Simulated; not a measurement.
# The cost of calculations on C4H7FO2S

C4H7FO2S (SMILES CC1C(F)CS1(=O)=O) has 15 atoms, and is taken here as neutral and with spin multiplicity 1. A run at the r²SCAN-D4/def2-SVP level (151 basis functions) needed 2.5 s, on 4 threads of an Arm Neoverse V1. Every run below took under ten seconds.

Neighbour distances include: S–O 1.43 Å, C–S 1.84 to 1.85 Å, C–F 1.37 Å, C–C 1.51 to 1.54 Å. Single points, computed with an electronic-structure code. Each one ran with 4 threads of an Arm Neoverse V1.
- r²SCAN-D4 (def2-SVP, 151 functions; no search from other starts): 2.5 s; energy −804.36927 hartree
- HF (STO-3G, 51 functions): 0.24 s; energy −792.20800 hartree

No ratio is drawn from the two times, since the runs differ in settings.

The r²SCAN-D4/def2-SVP run was launched with `dft run input.yaml --threads 4 --pin off --max-ram 7830MiB --events-out events.jsonl --progress --plain --runs-dir runs`.

Times are wall-clock times, each measured once on a host shared with other jobs, which makes it rough. The program was a development build of December 2026, and later builds may differ in speed. Unless noted, its times include a search for a lower state from other starts. The results hold for the settings shown, and need not be converged.
